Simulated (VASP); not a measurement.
# The cost of calculations on TiAl

The system is a crystal of composition TiAl. A relaxation of cell and atoms at the r²SCAN-D3(BJ) level (2 atoms, 14×14×14 k mesh) took 3.9 min in VASP, with 1 MPI rank on an Intel Xeon Platinum 8259CL (Cascade Lake).

Starting cell: 2 atoms, space group Pm-3m, edges of 3.018 Å, angles of 90°, 13.74 Å³ per atom. Relaxations of cell and atoms, computed with VASP 6.6.1. Settings: a 14×14×14 k mesh; no spin polarisation.

| Method | Basis | Relaxed volume (Å³/atom) | Gap (eV) | Wall time | Hardware |
| --- | --- | --- | --- | --- | --- |
| PBE | PAW (Al, Ti_sv), 520 eV | 16.17 | none | 86 s | 1 MPI rank, Intel Xeon Platinum 8488C (Sapphire Rapids) |
| r²SCAN-D3(BJ) | PAW (Al, Ti_sv), 600 eV | 15.71 | none | 3.9 min | 1 MPI rank, Intel Xeon Platinum 8259CL (Cascade Lake) |

No cost ratio is given, since the runs differ in hardware and settings. The time of r²SCAN-D3(BJ) includes a first step with PBE, which took 17 s.

Each step of the r²SCAN-D3(BJ) run was launched with `mpirun -np 1 vasp_std > vasp.out`.

Each time is the wall time of a single run on a shared host, where other jobs can slow it. The results hold for the settings shown, and need not be converged.
